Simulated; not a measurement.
# Cu3Cl6: results and run times by method

Cu3Cl6 has 9 atoms, and is taken here with a charge of −1 and with spin multiplicity 3, which need not be its ground state. A run at the PBE0-D4/def2-TZVP level (357 basis functions) took 2.5 min, on 4 threads of an Arm Neoverse V1. Every run below took under five minutes.

Neighbour distances: Cu–Cu 2.72 to 2.87 Å, Cu–Cl 2.12 to 2.85 Å. Single points, computed with an electronic-structure code. Settings: def2-TZVP (357 functions); unrestricted; no search from other starts. Each run used 4 threads of an Arm Neoverse V1.

| Method | Energy (hartree) | Wall time | Notes |
| --- | --- | --- | --- |
| PBE-D4 | −7681.47975 | 35 s | started from an earlier run |
| B97M-V | −7681.58580 | 1.8 min | started from an earlier run |
| PBE0-D4 | −7681.66753 | 2.5 min |  |

No ratio to PBE-D4 is drawn for B97M-V or PBE0-D4, because of different settings or a start from an earlier run.

The PBE0-D4 run was launched with `dft run in.yaml --threads 4 --pin off --events-out ev --progress --plain --max-ram 6963MiB`.

Times are wall-clock times, each measured once on a shared host, where other jobs can slow it. The program was a development build of December 2026, and later builds may differ in speed. Results belong to these settings; their convergence is not shown here.
